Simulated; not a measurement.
# Timings for C2H8FNSi: LDA, CCSD(T) and more

C2H8FNSi (SMILES CC(N)[SiH2]F) has 13 atoms, and is taken here as neutral and with spin multiplicity 1. A run at the CCSD(T)/def2-TZVPP level (278 basis functions) needed 2.1 min, on 4 threads of an Intel Xeon Platinum 8488C (Sapphire Rapids).

Neighbour distances include: Si–F 1.61 Å, Si–C 1.88 Å, C–N 1.47 Å, C–C 1.52 Å. Single points, computed with an electronic-structure code. Hardware for each run: 4 threads of an Intel Xeon Platinum 8488C (Sapphire Rapids).

| Method | Basis | Energy (hartree) | Correlation energy (hartree) | HOMO–LUMO gap (eV) | Dipole (D) | Wall time | Notes |
| --- | --- | --- | --- | --- | --- | --- | --- |
| LDA | def2-TZVPP (278 functions) | −522.26291 | – | 4.59 | – | 1.1 s |  |
| BLYP-D4 | def2-TZVPP (278 functions) | −525.21881 | – | 4.75 | – | 1.6 s |  |
| B97M-V | def2-TZVPP (278 functions) | −525.16267 | – | 5.37 | – | 6.0 s |  |
| r²SCAN-D4 | def2-TZVPP (278 functions) | −525.13371 | – | 5.43 | 1.07 | 3.2 s | also forces |
| HSE06-D4 | def2-TZVPP (278 functions) | −524.88742 | – | 6.19 | – | 2.7 s |  |
| PBE0-D4 | def2-TZVPP (278 functions) | −524.90676 | – | 6.97 | – | 2.3 s |  |
| ωB97X-V | def2-TZVPP (278 functions) | −525.16328 | – | 11.37 | – | 5.5 s |  |
| PBE-QIDH | def2-TZVPP (278 functions) | −524.78811 | – | – | – | 4.5 s | 9 frozen orbitals |
| MP2 | def2-QZVPP (538 functions) | −524.41788 | −1.01375 | – | – | 20 s | 9 frozen orbitals |
| RPA@PBE | def2-TZVPP (278 functions) | −524.87010 | −1.54645 | – | – | 4.4 s | 9 frozen orbitals |
| CCSD(T) | def2-TZVPP (278 functions) | −524.40501 | −1.02160 | – | – | 2.1 min | 9 frozen orbitals |

On like hardware and at like settings, PBE-QIDH/def2-TZVPP took about 4.1 times as long as LDA/def2-TZVPP, RPA@PBE/def2-TZVPP about 4.0 times and CCSD(T)/def2-TZVPP about 110 times. No ratio to LDA/def2-TZVPP is drawn for r²SCAN-D4/def2-TZVPP or MP2/def2-QZVPP, since the runs differ in settings.

The CCSD(T)/def2-TZVPP run was launched with `dft run in.yaml --threads 4 --pin off --events-out ev --progress --plain --max-ram 10444MiB`.

Times are wall-clock times, each measured once on a host shared with other jobs, which makes it rough. The program was a development build of December 2026, and later builds may differ in speed. Unless noted, its times include a search for a lower state from other starts. The results hold for the settings shown, and need not be converged.
